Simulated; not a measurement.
What PBE and CCSD(T) cost for BeGe

BeGe has 2 atoms, and is taken here as neutral and with spin multiplicity 3, which need not be its ground state. A run at the CCSD(T)/def2-QZVPP level (125 basis functions) took 79 s, on 1 thread of an Arm Neoverse V2. Every run below took under five minutes.

Neighbour distances: Be–Ge 2.17 Å. Single points, run with an electronic-structure code.

Method          Basis                       Energy (hartree)  Correlation energy (hartree)  Wall time  Hardware                                              Notes
PBE             cc-pVDZ (41 functions)      −2091.26329       –                             1.5 s      1 thread, Intel Xeon Platinum 8581C (Emerald Rapids)  unrestricted
r²SCAN          cc-pVDZ (41 functions)      −2091.58514       –                             7.5 s      1 thread, Intel Xeon Platinum 8581C (Emerald Rapids)  unrestricted
HF              cc-pVDZ (41 functions)      −2089.89666       –                             1.2 s      1 thread, Intel Xeon Platinum 8581C (Emerald Rapids)  unrestricted
B3LYP           cc-pVDZ (41 functions)      −2091.65765       –                             1.4 s      1 thread, Intel Xeon Platinum 8581C (Emerald Rapids)  unrestricted
PBE0            cc-pVDZ (41 functions)      −2091.31811       –                             1.6 s      1 thread, Intel Xeon Platinum 8581C (Emerald Rapids)  unrestricted
ωB97M-V         cc-pVDZ (41 functions)      −2091.48165       –                             5.5 s      1 thread, Intel Xeon Platinum 8581C (Emerald Rapids)  unrestricted
B2PLYP          cc-pVDZ (41 functions)      −2091.16670       –                             3.4 s      1 thread, Intel Xeon Platinum 8581C (Emerald Rapids)  15 frozen orbitals; unrestricted
MP2             STO-3G (23 functions)       −2066.08782       −0.02485                      0.75 s     1 thread, Intel Xeon Platinum 8581C (Emerald Rapids)  9 frozen orbitals; unrestricted
RPA@PBE         cc-pVDZ (41 functions)      −2090.05601       −0.19585                      3.1 s      1 thread, Intel Xeon Platinum 8581C (Emerald Rapids)  15 frozen orbitals; unrestricted
SC-NEVPT2(4,5)  cc-pVDZ (41 functions)      −2089.98149       –                             2.5 s      1 thread, Intel Xeon Platinum 8581C (Emerald Rapids)  frozen core; restricted open-shell; density fitting
CCSD(T)         cc-pVDZ (41 functions)      −2090.00088       −0.12677                      4.4 s      1 thread, Intel Xeon Platinum 8581C (Emerald Rapids)  15 frozen orbitals; restricted open-shell
CCSD(T)         def2-QZVPP (125 functions)  −2090.09355       −0.14684                      79 s       1 thread, Arm Neoverse V2                             15 frozen orbitals; restricted open-shell
CCSDT           cc-pVDZ (41 functions)      −2090.02151       −0.14739                      19 s       1 thread, Intel Xeon Platinum 8581C (Emerald Rapids)  9 frozen orbitals; restricted open-shell
CCSDT(Q)        cc-pVDZ (41 functions)      −2090.00315       −0.12904                      8.5 s      1 thread, Intel Xeon Platinum 8581C (Emerald Rapids)  15 frozen orbitals; restricted open-shell
full CI         cc-pVDZ (41 functions)      −2090.00322       –                             15 s       1 thread, Intel Xeon Platinum 8581C (Emerald Rapids)  15 frozen orbitals; restricted open-shell

No ratio to PBE/cc-pVDZ is drawn for the higher levels, because of different hardware or settings or searches for a lower state. ⟨S²⟩ of the unrestricted determinant reaches 2.80, against 2.00 for a pure spin state. CCSDT(Q)/cc-pVDZ lies 2.27 millihartree below CCSD(T)/cc-pVDZ. The T1 diagnostic reaches 0.047, so coupled cluster is less dependable here than usual.

The CCSD(T)/def2-QZVPP run was launched with:
    dft run in.yaml --threads 1 --pin off --events-out ev --progress --plain --max-ram 2393MiB

Each time is the wall time of a single run on a host shared with other jobs, which makes it rough. The program was a development build of December 2026, and later builds may differ in speed. Unless noted, its times include a search for a lower state from other starts. The results hold for the settings shown, and need not be converged.
